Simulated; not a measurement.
# What PBE and PBE0 cost for C3H9S3Tb

C3H9S3Tb has 16 atoms, and is taken here with a charge of +1 and with spin multiplicity 8, which need not be its ground state. A run at the PBE0-D4/def2-TZVP level (351 basis functions) needed 3.6 min, on 4 threads of an Intel Xeon 6975P-C (Granite Rapids), building on an earlier run.

Neighbour distances include: Tb–S 2.53 to 2.56 Å, Tb–C 2.84 to 3.27 Å, C–S 1.83 to 1.84 Å, Tb–H 2.37 to 2.61 Å. Single points, computed with an electronic-structure code. Settings: def2-TZVP (351 functions); unrestricted; no search from other starts; core potential; started from an earlier run. Each one ran with 4 threads of an Intel Xeon 6975P-C (Granite Rapids).

| Method | Energy (hartree) | Wall time |
| --- | --- | --- |
| PBE-D4 | −2137.22929 | 28 s |
| PBE0-D4 | −2137.17111 | 3.6 min |

No cost ratio is given, because of a start from an earlier run.

The PBE0-D4 run was launched with `dft run in.yaml --threads 4 --pin off --events-out ev --progress --plain --max-ram 6963MiB`.

Each time is the wall time of a single run on a host shared with other jobs, which makes it rough. The times of the program are those of a development build of December 2026. Results belong to these settings; their convergence is not shown here.
